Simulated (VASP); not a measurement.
Ru4: results and run times by method

The system is a slab of composition Ru4. A run at the r²SCAN level (4 atoms, 24×24×1 k mesh) took 14 min in VASP, with 1 MPI rank on an Intel Xeon.

Cell: 4 atoms, edges of 2.706, 2.706 and 20.423 Å, angles of 90°, 90° and 120°. Single points with forces and stress, computed with VASP 6.6.1. Settings: a 24×24×1 k mesh; no spin polarisation. Each one ran with 1 MPI rank on an Intel Xeon.

Method      Basis                Gap (eV)  Largest force (eV/Å)  Wall time  Notes
LDA         PAW (Ru_pv), 400 eV  none      0.523                 4.4 min
PBE-D3(BJ)  PAW (Ru_pv), 400 eV  none      0.012                 3.8 min
r²SCAN      PAW (Ru_pv), 440 eV  none      0.145                 14 min     also fields on a grid

No ratio to PBE-D3(BJ) is drawn for r²SCAN, since the runs differ in settings. The time of r²SCAN includes a first step with PBE, which took 3.7 min.

Another structure of this composition, at the start: 4 atoms, edges of 2.706, 2.706 and 22.423 Å, angles of 90°, 90° and 120°. Relaxation of the atoms, run with VASP 6.6.1. Settings: plane waves to 520 eV with PAW (Ru_pv); an 8×8×1 k mesh; no spin polarisation. r²SCAN took 19 min with 1 MPI rank on an AMD EPYC (Zen 5). Result: no gap.

The time of r²SCAN includes a first step with PBE, which took 38 s.

Each step of the r²SCAN (single point) run was launched with:
    mpirun -np 1 vasp_std > vasp.out

Times are wall-clock times, each measured once on a host shared with other jobs, which makes it rough. The results hold for the settings shown, and need not be converged.
